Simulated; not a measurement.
# C2H5AlF at 2 levels of theory: results, times and hardware

C2H5AlF has 9 atoms, and is taken here with a charge of +1 and with spin multiplicity 1. A run at the r²SCAN-D4/def2-SVP level (85 basis functions) needed 2.2 s, on 2 threads of an Intel Xeon at 2.5 GHz (Skylake/Cascade Lake). Every run below took under ten seconds.

Neighbour distances include: Al–C 1.94 Å, C–C 1.34 Å, Al–H 1.55 Å, F–H 0.93 Å. No bond of normal length joins C2H4Al and HF, which come within 2.28 Å. Single points, computed with an electronic-structure code. Hardware for each run: 2 threads of an Intel Xeon at 2.5 GHz (Skylake/Cascade Lake).
- r²SCAN-D4 (def2-SVP, 85 functions; no search from other starts): 2.2 s; energy −420.82355 hartree
- HF (STO-3G, 29 functions): 0.49 s; energy −414.51330 hartree

No ratio is drawn from the two times, since the runs differ in settings.

The r²SCAN-D4/def2-SVP run was launched with `dft run input.yaml --threads 2 --pin off --max-ram 4350MiB --events-out events.jsonl --progress --plain --runs-dir runs`.

Each time is the wall time of a single run on a shared host, where other jobs can slow it. The times of the program are those of a development build of December 2026. Unless noted, its times include a search for a lower state from other starts. The results hold for the settings shown, and need not be converged.
